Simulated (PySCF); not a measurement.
C4H9GeN: results and run times by method

C4H9GeN (SMILES N[CH]1C=C[CH2][GeH2]1) has 15 atoms, and is taken here as neutral and with spin multiplicity 1. An NMR calculation at the PBE0/pcSseg-1 level (171 basis functions) took 21 s in PySCF, on 1 thread of an Arm Neoverse V1. Every run below took under five minutes.

Neighbour distances include: Ge–C 1.97 to 1.98 Å, C–N 1.45 Å, C–C 1.34 to 1.51 Å, Ge–H 1.54 Å. NMR calculations, computed with PySCF 2.14.0 (with in-house routines). Settings: density fitting. Hardware for each run: 1 thread of an Arm Neoverse V1.

Method  Basis                     Mean C shielding (ppm)  Mean H shielding (ppm)  HOMO–LUMO gap (eV)  Wall time  Notes
B97-2   pcSseg-2 (369 functions)  93.7                    28.13                   6.57                73 s
PBE0    pcSseg-1 (171 functions)  96.1                    28.13                   6.94                21 s       also field gradients

No cost ratio is given, since the runs differ in settings.

Each time is the wall time of a single run on a shared host, where other jobs can slow it. Results belong to these settings; their convergence is not shown here.
